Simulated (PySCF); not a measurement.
# Timings for C7H11ClO: WP04, PBE0 and more

C7H11ClO (SMILES O=C(Cl)C1CCCCC1) has 20 atoms, and is taken here as neutral and with spin multiplicity 1. An NMR calculation at the PBE0/pcSseg-1 level (215 basis functions) finished in 38 s in PySCF, on 1 thread of an Arm Neoverse V1. Every run below took under a minute.

Neighbour distances: C–Cl 1.80 Å, C–O 1.18 Å, C–C 1.51 to 1.54 Å, C–H 1.10 to 1.11 Å. NMR calculations, run with PySCF 2.14.0 (with in-house routines). Settings: pcSseg-1 (215 functions); density fitting. Each one ran with 1 thread of an Arm Neoverse V1.

| Method | Mean C shielding (ppm) | Mean H shielding (ppm) | HOMO–LUMO gap (eV) | Wall time | Notes |
| --- | --- | --- | --- | --- | --- |
| PBE0 | 129.9 | 29.56 | 7.35 | 38 s | continuum solvent, dimethylsulfoxide |
| WP04 | 115.4 | 29.92 | 6.24 | 41 s | continuum solvent, chloroform |
| ωB97X-D | 130.6 | 29.75 | 11.07 | 54 s | continuum solvent, chloroform |

No ratio to PBE0 is drawn for WP04 or ωB97X-D, since the runs differ in settings.

Each time is the wall time of a single run on a host shared with other jobs, which makes it rough. The results hold for the settings shown, and need not be converged.
